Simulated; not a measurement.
# What PBEsol and HSE06 cost for In5Ga11P16

The system is a periodic cell of composition In5Ga11P16. A run at the HSE06+SOC level (128 atoms, 1×1×1 k mesh) finished in 24 min, on one NVIDIA GB200 GPU and 8 threads of an Arm Neoverse V2.

Cell: 128 atoms, space group P1, edges of 15.765 Å, angles of 60°, 21.64 Å³ per atom. Single point with forces, populations and analysis of states, run with an electronic-structure code. Settings: plane waves to 420 eV with PAW; a 1×1×1 k mesh; noncollinear spin. HSE06+SOC took 24 min on one NVIDIA GB200 GPU and 8 threads of an Arm Neoverse V2. Result: gap 2.17 eV, largest force 0.107 eV/Å.

Starting cell: 128 atoms, space group P1, edges of 15.768 Å, angles of 60°, 21.66 Å³ per atom. Relaxation of the atoms and part of the cell, computed with an electronic-structure code. Further output: populations. Settings: plane waves to 420 eV with PAW; a 1×1×1 shifted k mesh; no spin polarisation. PBEsol took 8.9 s on one NVIDIA GB200 GPU and 8 threads of an Arm Neoverse V2. Result: relaxed volume 21.64 Å³/atom, gap 1.74 eV.

The HSE06+SOC run was launched with `dft run in.yaml --threads 8 --pin off --max-ram 118750MiB --runs-dir r --events-out ev --progress --plain --backend cuda --devices 0, --max-vram 170GiB`.

Each time is the wall time of a single run on a host shared with other jobs, which makes it rough. Other jobs may have used the GPU too. The program was a development build of December 2026, and later builds may differ in speed. With spin, its times can include a search for a lower state. Gaps are read on the k mesh, which can miss the band edges. The results hold for the settings shown, and need not be converged.
